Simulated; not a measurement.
# How long does r²SCAN take for C2H6AlO?

C2H6AlO (SMILES [CH2]C[O][AlH2]) has 10 atoms, and is taken here as neutral and with spin multiplicity 2. A run at the r²SCAN-D4/def2-SVP level (90 basis functions) needed 5.1 s, on 1 thread of an Arm Neoverse V1. Every run below took under ten seconds.

Neighbour distances include: Al–O 1.64 Å, C–O 1.40 Å, C–C 1.47 Å, Al–H 1.53 Å. Single points, run with an electronic-structure code. Settings: unrestricted. Each one ran with 1 thread of an Arm Neoverse V1.

| Method | Basis | Energy (hartree) | Wall time | Notes |
| --- | --- | --- | --- | --- |
| r²SCAN-D4 | def2-SVP (90 functions) | −397.11983 | 5.1 s | no search from other starts |
| HF | STO-3G (30 functions) | −391.10793 | 0.22 s |  |

No ratio is drawn from the two times, since the runs differ in settings.

The r²SCAN-D4/def2-SVP run was launched with `dft run input.yaml --threads 1 --pin off --max-ram 2610MiB --events-out events.jsonl --progress --plain --runs-dir runs`.

Each time is the wall time of a single run on a host shared with other jobs, which makes it rough. The times of the program are those of a development build of December 2026. Unless noted, its times include a search for a lower state from other starts. The results hold for the settings shown, and need not be converged.
